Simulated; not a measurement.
# What HF and r²SCAN cost for GeSiCl2

GeSiCl2 (SMILES Cl[Si]#[Ge][Cl]) has 4 atoms, and is taken here as neutral and with spin multiplicity 1. A run at the r²SCAN-D4/def2-SVP level (86 basis functions) took 5.7 s, on 1 thread of an AMD EPYC (Zen 3). Every run below took under ten seconds.

Neighbour distances: Ge–Cl 2.20 Å, Ge–Si 2.28 Å, Si–Cl 2.05 Å. Single points, computed with an electronic-structure code. Each run used 1 thread of an AMD EPYC (Zen 3).
- r²SCAN-D4 (def2-SVP, 86 functions; no search from other starts): 5.7 s; energy −3286.16933 hartree, HOMO–LUMO gap 0.71 eV
- HF (STO-3G, 45 functions): 1.8 s; energy −3246.46877 hartree

No cost ratio is given, since the runs differ in settings.

The r²SCAN-D4/def2-SVP run was launched with `dft run input.yaml --threads 1 --pin off --max-ram 2610MiB --events-out events.jsonl --progress --plain --runs-dir runs`.

Each time is the wall time of a single run on a shared host, where other jobs can slow it. The program was a development build of December 2026, and later builds may differ in speed. Unless noted, its times include a search for a lower state from other starts. The results hold for the settings shown, and need not be converged.
